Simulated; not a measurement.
# C6H7FO: results and run times by method

C6H7FO (SMILES C=C(O)CC1(F)C=C1) has 15 atoms, and is taken here as neutral and with spin multiplicity 1. A run at the CCSD(T)/def2-SVP level (147 basis functions) needed 1.9 min, on 2 threads of an Intel Xeon at 2.5 GHz (Skylake/Cascade Lake).

Neighbour distances include: C–F 1.41 Å, C–O 1.35 Å, C–C 1.31 to 1.51 Å, O–H 0.97 Å. Single points, computed with an electronic-structure code. Hardware for each run: 2 threads of an Intel Xeon at 2.5 GHz (Skylake/Cascade Lake).
- MP2 (def2-TZVPP, 346 functions; 8 frozen orbitals): 42 s; energy −407.07938 hartree, correlation energy −1.44765 hartree
- CCSD(T) (def2-SVP, 147 functions; 8 frozen orbitals): 1.9 min; energy −406.41801 hartree, correlation energy −1.25828 hartree

No cost ratio is given, since the runs differ in settings.

Another geometry was used too. Neighbour distances include: C–F 1.40 Å, C–O 1.37 Å, C–C 1.31 to 1.51 Å, O–H 0.96 Å. Single point, run with an electronic-structure code. Settings: def2-SVP (147 functions); no search from other starts. r²SCAN-D4 took 6.0 s on 2 threads of an Intel Xeon at 2.5 GHz (Skylake/Cascade Lake). Result: energy −407.27934 hartree, HOMO–LUMO gap 4.43 eV.

The CCSD(T)/def2-SVP run was launched with `dft run input.yaml --threads 2 --pin off --max-ram 5220MiB --events-out events.jsonl --progress --plain --runs-dir runs`.

Each time is the wall time of a single run on a shared host, where other jobs can slow it. The program was a development build of December 2026, and later builds may differ in speed. Unless noted, its times include a search for a lower state from other starts. The results hold for the settings shown, and need not be converged.
